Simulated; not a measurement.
# How long does CCSD(T) take for C3H5BrCl2?

C3H5BrCl2 (SMILES CC(Cl)C(Cl)Br) has 11 atoms, and is taken here as neutral and with spin multiplicity 1. A run at the CCSD(T)/def2-SVP level (135 basis functions) needed 24 s, on 4 threads of an Arm Neoverse V1.

Neighbour distances: C–Br 1.98 Å, C–Cl 1.78 to 1.82 Å, C–C 1.52 to 1.53 Å, C–H 1.09 to 1.10 Å. Single points, computed with an electronic-structure code. Each one ran with 4 threads of an Arm Neoverse V1.

| Method | Basis | Energy (hartree) | Correlation energy (hartree) | Wall time | Notes |
| --- | --- | --- | --- | --- | --- |
| MP2 | def2-TZVPP (295 functions) | −3609.17040 | −1.17837 | 8.7 s | 22 frozen orbitals |
| CCSD(T) | def2-SVP (135 functions) | −3608.24029 | −1.01131 | 24 s | 22 frozen orbitals |

No cost ratio is given, since the runs differ in settings.

Another geometry was used too. Neighbour distances: C–Br 1.95 Å, C–Cl 1.78 to 1.80 Å, C–C 1.52 Å, C–H 1.09 Å. Single point, computed with an electronic-structure code. Settings: def2-SVP (135 functions); no search from other starts. r²SCAN-D4 took 2.2 s on 4 threads of an Arm Neoverse V1. Result: energy −3611.06330 hartree.

The CCSD(T)/def2-SVP run was launched with `dft run input.yaml --threads 4 --pin off --max-ram 7830MiB --events-out events.jsonl --progress --plain --runs-dir runs`.

Each time is the wall time of a single run on a shared host, where other jobs can slow it. The program was a development build of December 2026, and later builds may differ in speed. Unless noted, its times include a search for a lower state from other starts. The results hold for the settings shown, and need not be converged.
